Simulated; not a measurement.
What PBE and CCSD(T) cost for C3H8N2

C3H8N2 (SMILES C=C(N)NC) has 13 atoms, and is taken here as neutral and with spin multiplicity 1. A run at the CCSD(T)/def2-TZVPP level (267 basis functions) took 2.2 min, on 4 threads of an AMD EPYC 7B13 (Zen 3). Every run below took under five minutes.

Neighbour distances: C–N 1.39 to 1.45 Å, C–C 1.34 Å, N–H 1.01 Å, C–H 1.08 to 1.10 Å. Single points, computed with an electronic-structure code. Hardware for each run: 4 threads of an AMD EPYC 7B13 (Zen 3).

Method     Basis                       Energy (hartree)  Correlation energy (hartree)  HOMO–LUMO gap (eV)  Dipole (D)  Wall time  Notes
PBE-D4     def2-TZVPP (267 functions)  −228.42015        –                             4.59                1.08        2.2 s      also forces
r²SCAN-D4  def2-TZVPP (267 functions)  −228.57249        –                             5.27                1.11        3.4 s      also forces
B3LYP-D4   def2-TZVPP (267 functions)  −228.72861        –                             6.05                1.03        3.4 s      also forces
PBE0-D4    def2-TZVPP (267 functions)  −228.44091        –                             6.59                –           2.3 s
ωB97X-V    def2-TZVPP (267 functions)  −228.63517        –                             10.78               –           5.5 s
B2PLYP     def2-TZVPP (267 functions)  −228.50660        –                             –                   –           4.4 s      5 frozen orbitals
MP2        def2-QZVPP (525 functions)  −228.22405        −0.98833                      –                   –           20 s       5 frozen orbitals
CCSD(T)    def2-TZVPP (267 functions)  −228.22958        −1.00473                      –                   –           2.2 min    5 frozen orbitals

At the same numerical settings on the same kind of machine, r²SCAN-D4/def2-TZVPP took about 1.6 times as long as PBE-D4/def2-TZVPP, and B3LYP-D4/def2-TZVPP about 1.6 times. No ratio to PBE-D4/def2-TZVPP is drawn for the other higher levels, since the runs differ in settings.

The CCSD(T)/def2-TZVPP run was launched with:
    dft run in.yaml --threads 4 --pin off --events-out ev --progress --plain --max-ram 10444MiB

Times are wall-clock times, each measured once on a host shared with other jobs, which makes it rough. The program was a development build of December 2026, and later builds may differ in speed. Unless noted, its times include a search for a lower state from other starts. The results hold for the settings shown, and need not be converged.
